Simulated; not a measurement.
B5: results and run times by method

B5 has 5 atoms, and is taken here with a charge of −1 and with spin multiplicity 3, which need not be its ground state. A run at the CCSD(T)/def2-TZVPPD level (185 basis functions) finished in 1.9 min, on 4 threads of an AMD EPYC 9R45 (Zen 5), building on an earlier run. Every run below took under five minutes.

Neighbour distances: B–B 1.56 to 1.78 Å. Single points, run with an electronic-structure code. Settings: unrestricted; no search from other starts. Each one ran with 4 threads of an AMD EPYC 9R45 (Zen 5).

Method     Basis                        Energy (hartree)  Correlation energy (hartree)  Wall time  Notes
PBE-D4     def2-TZVPD (185 functions)   −123.89516        –                             1.1 s      started from an earlier run
revPBE-D4  def2-TZVPD (185 functions)   −124.07859        –                             1.1 s      started from an earlier run
r²SCAN-D4  def2-TZVPD (185 functions)   −124.01127        –                             1.5 s      started from an earlier run
HF         STO-3G (25 functions)        −121.37397        –                             0.10 s
HSE06-D4   def2-TZVPD (185 functions)   −123.89839        –                             1.4 s      started from an earlier run
PBE0-D4    def2-TZVPD (185 functions)   −123.90725        –                             2.2 s      started from an earlier run
ωB97M-V    def2-TZVPD (185 functions)   −124.01304        –                             6.5 s      started from an earlier run
PBE-QIDH   def2-TZVPD (185 functions)   −123.85996        –                             2.2 s      5 frozen orbitals; started from an earlier run
MP2        def2-TZVPD (185 functions)   −123.64724        −0.42441                      0.95 s     5 frozen orbitals; started from an earlier run
RPA@PBE    def2-TZVPD (185 functions)   −123.95612        −0.79354                      1.4 s      5 frozen orbitals; started from an earlier run
CCSD(T)    def2-TZVPPD (185 functions)  −123.72276        −0.49994                      1.9 min    5 frozen orbitals; started from an earlier run

No ratio to PBE-D4/def2-TZVPD is drawn for the higher levels, because of different settings or a start from an earlier run. The highest filled level lies above zero in at least one run, where the extra charge is then held only by the finite basis. ⟨S²⟩ of the unrestricted determinant reaches 3.15, against 2.00 for a pure spin state. The T1 diagnostic reaches 0.062, so coupled cluster is less dependable here than usual.

The CCSD(T)/def2-TZVPPD run was launched with:
    dft run in.yaml --threads 4 --pin off --events-out ev --progress --plain --max-ram 3916MiB

Times are wall-clock times, each measured once on a host shared with other jobs, which makes it rough. The program was a development build of December 2026, and later builds may differ in speed. The results hold for the settings shown, and need not be converged.
